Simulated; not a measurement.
B3NH7Cl: results and run times by method

B3NH7Cl has 12 atoms, and is taken here as neutral and with spin multiplicity 1. A run at the CCSD(T)/def2-SVP level (109 basis functions) finished in 9.3 s, on 2 threads of an Arm Neoverse V1.

Neighbour distances include: B–Cl 1.78 Å, B–N 1.52 to 1.53 Å, B–B 1.90 Å, N–H 1.01 Å. Single points, run with an electronic-structure code. Each run used 2 threads of an Arm Neoverse V1.

Method   Basis                       Energy (hartree)  Correlation energy (hartree)  Wall time  Notes
MP2      def2-TZVPP (264 functions)  −592.95850        −0.76005                      6.6 s      9 frozen orbitals
CCSD(T)  def2-SVP (109 functions)    −592.58233        −0.68227                      9.3 s      9 frozen orbitals

No cost ratio is given, since the runs differ in settings.

The CCSD(T)/def2-SVP run was launched with:
    dft run input.yaml --threads 2 --pin off --max-ram 4350MiB --events-out events.jsonl --progress --plain --runs-dir runs

Times are wall-clock times, each measured once on a shared host, where other jobs can slow it. The program was a development build of December 2026, and later builds may differ in speed. Unless noted, its times include a search for a lower state from other starts. The results hold for the settings shown, and need not be converged.
